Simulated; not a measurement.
# Timings for Si25O47: PBEsol and HSE06

The system is a supercell of composition Si25O47 with a charge of +1 per cell. A run at the HSE06 level (72 atoms, 1×1×1 shifted k mesh) took 34 s, on one NVIDIA GB300 GPU and 8 threads of an Arm Neoverse V2.

Cell: 72 atoms, edges of 9.902, 9.902 and 10.886 Å, angles of 90°, 90° and 120°, 12.84 Å³ per atom. Single point with forces, populations and analysis of states, computed with an electronic-structure code. Settings: plane waves to 420 eV with PAW; a 1×1×1 shifted k mesh; spin-polarised; symmetry off. HSE06 took 34 s on one NVIDIA GB300 GPU and 8 threads of an Arm Neoverse V2. Result: gap 2.63 eV, largest force 0.385 eV/Å, net moment 1.00 μB.

Starting cell: 72 atoms, edges of 9.902, 9.902 and 10.886 Å, angles of 90°, 90° and 120°, 12.84 Å³ per atom. Its atoms' positions may differ from those above. Relaxation of the atoms, computed with an electronic-structure code. Further output: populations. Settings: plane waves to 420 eV with PAW; a 1×1×1 shifted k mesh; spin-polarised; symmetry off. PBEsol took 23 s on one NVIDIA GB300 GPU and 8 threads of an Arm Neoverse V2. Result: gap 1.24 eV, net moment 1.00 μB.

The HSE06 run was launched with `dft run in.yaml --threads 8 --pin off --max-ram 118750MiB --runs-dir r --events-out ev --progress --plain --backend cuda --devices 0,`.

Times are wall-clock times, each measured once on a shared host, where other jobs can slow it. Other jobs may have used the GPU too. The program was a development build of December 2026, and later builds may differ in speed. With spin, its times can include a search for a lower state. Gaps lie between the cell's highest filled and lowest empty level on the k mesh. The 1×1×1 mesh is coarse, and a denser one would cost more. Results belong to these settings; their convergence is not shown here.
